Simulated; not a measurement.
What HF and r²SCAN cost for CH3FSnTe

CH3FSnTe has 7 atoms, and is taken here as neutral and with spin multiplicity 1. A run at the r²SCAN-D4/def2-SVP level (95 basis functions) finished in 7.8 s, on 1 thread of an AMD EPYC (Zen 3). Every run below took under ten seconds.

Neighbour distances include: Sn–Te 2.68 Å, C–Te 2.21 Å, Sn–C 2.19 Å, F–H 0.94 Å. No bond of normal length joins CH2SnTe and HF, which come within 2.89 Å. Single points, computed with an electronic-structure code. Each run used 1 thread of an AMD EPYC (Zen 3).

Method     Basis                    Energy (hartree)  Wall time  Notes
r²SCAN-D4  def2-SVP (95 functions)  −622.08673        7.8 s      no search from other starts; core potential
HF         STO-3G (67 functions)    −12647.57964      6.0 s

No ratio is drawn from the two times, since the runs differ in settings.

The r²SCAN-D4/def2-SVP run was launched with:
    dft run input.yaml --threads 1 --pin off --max-ram 2610MiB --events-out events.jsonl --progress --plain --runs-dir runs

Times are wall-clock times, each measured once on a shared host, where other jobs can slow it. The program was a development build of December 2026, and later builds may differ in speed. Unless noted, its times include a search for a lower state from other starts. The results hold for the settings shown, and need not be converged.
